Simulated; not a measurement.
# PNIF at 6 levels of theory: results, times and hardware

PNIF (SMILES FI.N#P) has 4 atoms, and is taken here as neutral and with spin multiplicity 1. A run at the RPA@PBE/def2-TZVP level (149 basis functions) needed 15 s, on 1 thread of an Intel Xeon at 2.5 GHz (Skylake/Cascade Lake).

Neighbour distances: I–F 1.91 Å, P–N 1.49 Å. No bond of normal length joins IF and PN, which come within 3.63 Å. Single points, computed with an electronic-structure code. Settings: def2-TZVP (149 functions); core potential. Each run used 1 thread of an Intel Xeon at 2.5 GHz (Skylake/Cascade Lake).

| Method | Energy (hartree) | Correlation energy (hartree) | Wall time | Notes |
| --- | --- | --- | --- | --- |
| r²SCAN+rVV10 | −793.58370 | – | 14 s |  |
| B3LYP-D3(BJ) | −793.77553 | – | 8.4 s |  |
| HSE06-D3(BJ) | −793.36030 | – | 9.3 s |  |
| PBE0 | −793.37189 | – | 7.8 s |  |
| B2PLYP | −793.28361 | – | 17 s | 11 frozen orbitals |
| RPA@PBE | −792.74496 | −1.52739 | 15 s | 11 frozen orbitals |

With matching settings and hardware, PBE0 took about 0.56 times as long as r²SCAN+rVV10, B2PLYP about 1.3 times and RPA@PBE about 1.1 times. A ratio under one can come from fewer iterations or a quieter host.

The RPA@PBE run was launched with `dft run molecule.yaml --threads 1 --pin off --max-ram 2610MiB --events-out events.jsonl --progress --plain --runs-dir runs`.

Times are wall-clock times, each measured once on a shared host, where other jobs can slow it. The times of the program are those of a development build of December 2026. Unless noted, its times include a search for a lower state from other starts. Results belong to these settings; their convergence is not shown here.
